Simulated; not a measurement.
# Li4Al2 at 4 levels of theory: results, times and hardware

Li4Al2 has 6 atoms, and is taken here with a charge of +1 and with spin multiplicity 2. A run at the CCSD(T)/def2-TZVPP level (160 basis functions) took 15 s, on 4 threads of an Intel Xeon 6975P-C (Granite Rapids), building on an earlier run.

Neighbour distances: Al–Al 2.48 Å, Li–Al 2.59 to 2.75 Å. Single points, run with an electronic-structure code. Settings: unrestricted; no search from other starts; started from an earlier run. Hardware for each run: 4 threads of an Intel Xeon 6975P-C (Granite Rapids).
- PBE-D4 (def2-TZVP, 130 functions): 1.1 s; energy −514.43018 hartree
- r²SCAN-D4 (def2-TZVP, 130 functions): 2.6 s; energy −514.71116 hartree
- PBE0-D4 (def2-TZVP, 130 functions): 1.6 s; energy −514.48536 hartree
- CCSD(T) (def2-TZVPP, 160 functions; 10 frozen orbitals): 15 s; energy −513.83945 hartree, correlation energy −0.35958 hartree

No ratio to PBE-D4/def2-TZVP is drawn for r²SCAN-D4/def2-TZVP, PBE0-D4/def2-TZVP or CCSD(T)/def2-TZVPP, because of different settings or a start from an earlier run. ⟨S²⟩ of the unrestricted determinant reaches 1.64, against 0.75 for a pure spin state. The T1 diagnostic reaches 0.079, so coupled cluster is less dependable here than usual.

The CCSD(T)/def2-TZVPP run was launched with `dft run in.yaml --threads 4 --pin off --events-out ev --progress --plain --max-ram 3916MiB`.

Times are wall-clock times, each measured once on a shared host, where other jobs can slow it. The program was a development build of December 2026, and later builds may differ in speed. Results belong to these settings; their convergence is not shown here.
